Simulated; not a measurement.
# Timings for ReSe2: LDA, RPA@PBE and more

ReSe2 has 3 atoms, and is taken here as neutral and with spin multiplicity 2. A run at the RPA@PBE/def2-TZVP level (136 basis functions) needed 4.0 s, on 4 threads of an Arm Neoverse V2, building on an earlier run.

Neighbour distances: Re–Se 2.22 Å. Single points, run with an electronic-structure code. Settings: def2-TZVP (136 functions); unrestricted; no search from other starts; core potential; started from an earlier run. Each run used 4 threads of an Arm Neoverse V2.

| Method | Energy (hartree) | Correlation energy (hartree) | Wall time | Notes |
| --- | --- | --- | --- | --- |
| LDA | −4874.47414 | – | 1.8 s |  |
| revPBE-D4 | −4881.11972 | – | 3.7 s |  |
| B97M-V | −4880.52250 | – | 27 s |  |
| r²SCAN-D4 | −4881.44511 | – | 15 s |  |
| PBE0-D4 | −4880.83886 | – | 6.5 s |  |
| r²SCANh-D4 | −4881.40832 | – | 19 s |  |
| MP2 | −4878.10327 | −0.87319 | 11 s | 18 frozen orbitals |
| RPA@PBE | −4878.46647 | −1.32405 | 4.0 s | 18 frozen orbitals |

No ratio to LDA is drawn for the higher levels, because of a start from an earlier run. ⟨S²⟩ of the unrestricted determinant reaches 2.62, against 0.75 for a pure spin state.

The RPA@PBE run was launched with `dft run in.yaml --threads 4 --pin off --events-out ev --progress --plain --max-ram 3916MiB`.

Times are wall-clock times, each measured once on a host shared with other jobs, which makes it rough. The program was a development build of December 2026, and later builds may differ in speed. Results belong to these settings; their convergence is not shown here.
